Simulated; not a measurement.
Timings for In2Sb2: PBE, CCSD(T) and more

In2Sb2 has 4 atoms, and is taken here as neutral and with spin multiplicity 5, which need not be its ground state. A run at the CCSD(T)/def2-SVP level (104 basis functions) needed 15 s, on 4 threads of an Intel Xeon 6975P-C (Granite Rapids), building on an earlier run. Every run below took under a minute.

Neighbour distances: In–Sb 3.01 Å. Single points, computed with an electronic-structure code. Settings: unrestricted; no search from other starts; core potential; started from an earlier run. Hardware for each run: 4 threads of an Intel Xeon 6975P-C (Granite Rapids).

Method     Basis                      Energy (hartree)  Correlation energy (hartree)  Wall time  Notes
BLYP-D4    def2-TZVP (200 functions)  −860.68692        –                             3.2 s
PBE-D4     def2-TZVP (200 functions)  −860.85512        –                             2.8 s
r²SCAN-D4  def2-TZVP (200 functions)  −861.17281        –                             12 s
LC-ωPBE    def2-TZVP (200 functions)  −860.90104        –                             9.0 s
PBE0-D4    def2-TZVP (200 functions)  −860.86272        –                             7.5 s
MP2        def2-TZVP (200 functions)  −858.20353        −1.17648                      13 s       16 frozen orbitals
CCSD(T)    def2-SVP (104 functions)   −857.38680        −0.38015                      15 s       16 frozen orbitals

No ratio to PBE-D4/def2-TZVP is drawn for the higher levels, because of different settings or a start from an earlier run. ⟨S²⟩ of the unrestricted determinant reaches 6.18, against 6.00 for a pure spin state. The T1 diagnostic reaches 0.049, so coupled cluster is less dependable here than usual.

The CCSD(T)/def2-SVP run was launched with:
    dft run in.yaml --threads 4 --pin off --events-out ev --progress --plain --max-ram 4787MiB

Times are wall-clock times, each measured once on a shared host, where other jobs can slow it. The program was a development build of December 2026, and later builds may differ in speed. The results hold for the settings shown, and need not be converged.
